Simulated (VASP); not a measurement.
How long does HSE06 take for MoS2Cl2?

The system is MoS2Cl2 in a periodic box. A run at the HSE06-D3(BJ) level (5 atoms, 1×1×1 k mesh) finished in 20 min in VASP, with 1 MPI rank on an Intel Xeon Platinum 8488C (Sapphire Rapids).

Cell: 5 atoms, edges of 13.000 Å, angles of 90°. Single points with forces and stress, run with VASP 6.6.1. Settings: plane waves to 520 eV with PAW (Cl, Mo_sv, S); a 1×1×1 k mesh; no spin polarisation. Each run used 1 MPI rank on an Intel Xeon Platinum 8488C (Sapphire Rapids).

Method        Gap (eV)  Largest force (eV/Å)  Wall time  Notes
PBE           2.06      0.813                 6.1 min    also fields on a grid
HSE06-D3(BJ)  3.06      0.062                 20 min
PBE0          3.80      0.065                 20 min     also fields on a grid

No ratio to PBE is drawn for HSE06-D3(BJ) or PBE0, because of different settings or possibly different loads on the hosts. The gap is 1.00 eV wider with HSE06-D3(BJ) than with PBE. The times of HSE06-D3(BJ) and PBE0 include a first step with PBE, which took 2.4 min and 3.0 min. A busy host probably lengthened the run of PBE.

Each step of the HSE06-D3(BJ) run was launched with:
    mpirun -np 1 vasp_gam > vasp.out

Times are wall-clock times, each measured once on a shared host, where other jobs can slow it. Gaps lie between the cell's highest filled and lowest empty level on the k mesh. Results belong to these settings; their convergence is not shown here.
